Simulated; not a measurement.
# What BLYP and CCSD(T) cost for AlBNH5SeS

AlBNH5SeS has 10 atoms, and is taken here as neutral and with spin multiplicity 1. A run at the CCSD(T)/def2-TZVPP level (264 basis functions) finished in 4.2 min, on 4 threads of an Arm Neoverse V2.

Neighbour distances include: Al–Se 2.32 Å, Al–S 2.21 Å, B–S 1.76 Å, Al–N 1.76 Å. Single points, computed with an electronic-structure code. Each one ran with 4 threads of an Arm Neoverse V2.

| Method | Basis | Energy (hartree) | Correlation energy (hartree) | HOMO–LUMO gap (eV) | Dipole (D) | Wall time | Notes |
| --- | --- | --- | --- | --- | --- | --- | --- |
| BLYP-D4 | def2-TZVPP (264 functions) | −3124.99741 | – | 3.23 | – | 3.1 s |  |
| revPBE-D4 | def2-TZVPP (264 functions) | −3124.65271 | – | 3.26 | – | 2.9 s |  |
| B97M-V | def2-TZVPP (264 functions) | −3124.38709 | – | 3.76 | – | 13 s |  |
| r²SCAN-D4 | def2-TZVPP (264 functions) | −3124.87380 | – | 3.73 | 1.43 | 7.0 s | also forces |
| HF | def2-mTZVPP (153 functions) | −3121.51287 | – | – | – | 1.3 s |  |
| HSE06-D4 | def2-TZVPP (264 functions) | −3124.33581 | – | 4.50 | – | 5.5 s |  |
| PBE0-D4 | def2-TZVPP (264 functions) | −3124.35153 | – | 5.28 | – | 4.7 s |  |
| r²SCAN0-D4 | def2-TZVPP (264 functions) | −3124.85032 | – | 5.60 | – | 8.0 s |  |
| PBE-QIDH | def2-TZVPP (264 functions) | −3123.84366 | – | – | – | 8.0 s | 21 frozen orbitals |
| MP2 | def2-QZVPP (493 functions) | −3122.79879 | −1.19301 | – | – | 28 s | 21 frozen orbitals |
| RPA@PBE | def2-TZVPP (264 functions) | −3122.85548 | −1.38372 | – | – | 6.5 s | 21 frozen orbitals |
| CCSD(T) | def2-TZVPP (264 functions) | −3122.46297 | −0.92659 | – | – | 4.2 min | 21 frozen orbitals |

With matching settings and hardware, PBE-QIDH/def2-TZVPP took about 2.6 times as long as BLYP-D4/def2-TZVPP, RPA@PBE/def2-TZVPP about 2.1 times and CCSD(T)/def2-TZVPP about 82 times. No ratio to BLYP-D4/def2-TZVPP is drawn for r²SCAN-D4/def2-TZVPP or MP2/def2-QZVPP, since the runs differ in settings.

The CCSD(T)/def2-TZVPP run was launched with `dft run in.yaml --threads 4 --pin off --events-out ev --progress --plain --max-ram 10444MiB`.

Each time is the wall time of a single run on a shared host, where other jobs can slow it. The program was a development build of December 2026, and later builds may differ in speed. Unless noted, its times include a search for a lower state from other starts. Results belong to these settings; their convergence is not shown here.
